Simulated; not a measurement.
# Timings for TlSn3: PBE and r²SCAN

The system is a crystal of composition TlSn3. A relaxation of cell and atoms at the r²SCAN level (4 atoms, 10×10×10 k mesh) finished in 1.9 min, on 1 thread of an Arm Neoverse V1. Every run below took under five minutes.

Starting cell: 4 atoms, space group Fm-3m, edges of 5.580 Å, angles of 60°, 30.72 Å³ per atom. Relaxations of cell and atoms, computed with an electronic-structure code. Settings: a 10×10×10 k mesh; no spin polarisation. Each one ran with 1 thread of an Arm Neoverse V1.

| Method | Basis | Relaxed volume (Å³/atom) | Gap (eV) | Wall time | Notes |
| --- | --- | --- | --- | --- | --- |
| PBE | PAW, 420 eV | 28.47 | none | 62 s | also fields on a grid |
| r²SCAN | PAW, 500 eV | 27.78 | none | 1.9 min |  |

No cost ratio is given, since the runs differ in settings.

The r²SCAN run was launched with `dft run input.yaml --threads 1 --pin off --max-ram 3072MiB --backend cpu --events-out ev --progress --plain --runs-dir out`.

Each time is the wall time of a single run on a host shared with other jobs, which makes it rough. The program was a development build of December 2026, and later builds may differ in speed. The results hold for the settings shown, and need not be converged.
